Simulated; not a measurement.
# What HF and r²SCAN cost for C5H9BOSi

C5H9BOSi (SMILES COC1=C([SiH3])BC=C1) has 17 atoms, and is taken here as neutral and with spin multiplicity 1. A run at the r²SCAN-D4/def2-SVP level (161 basis functions) took 4.5 s, on 2 threads of an Arm Neoverse V1. Every run below took under ten seconds.

Neighbour distances include: Si–C 1.87 Å, C–O 1.34 to 1.41 Å, C–C 1.33 to 1.49 Å, B–C 1.54 to 1.60 Å. Single points, run with an electronic-structure code. Hardware for each run: 2 threads of an Arm Neoverse V1.

| Method | Basis | Energy (hartree) | HOMO–LUMO gap (eV) | Wall time | Notes |
| --- | --- | --- | --- | --- | --- |
| r²SCAN-D4 | def2-SVP (161 functions) | −584.93362 | 1.80 | 4.5 s | no search from other starts |
| HF | STO-3G (53 functions) | −576.02947 | – | 0.40 s |  |

No cost ratio is given, since the runs differ in settings.

The r²SCAN-D4/def2-SVP run was launched with `dft run input.yaml --threads 2 --pin off --max-ram 5220MiB --events-out events.jsonl --progress --plain --runs-dir runs`.

Times are wall-clock times, each measured once on a host shared with other jobs, which makes it rough. The times of the program are those of a development build of December 2026. Unless noted, its times include a search for a lower state from other starts. The results hold for the settings shown, and need not be converged.
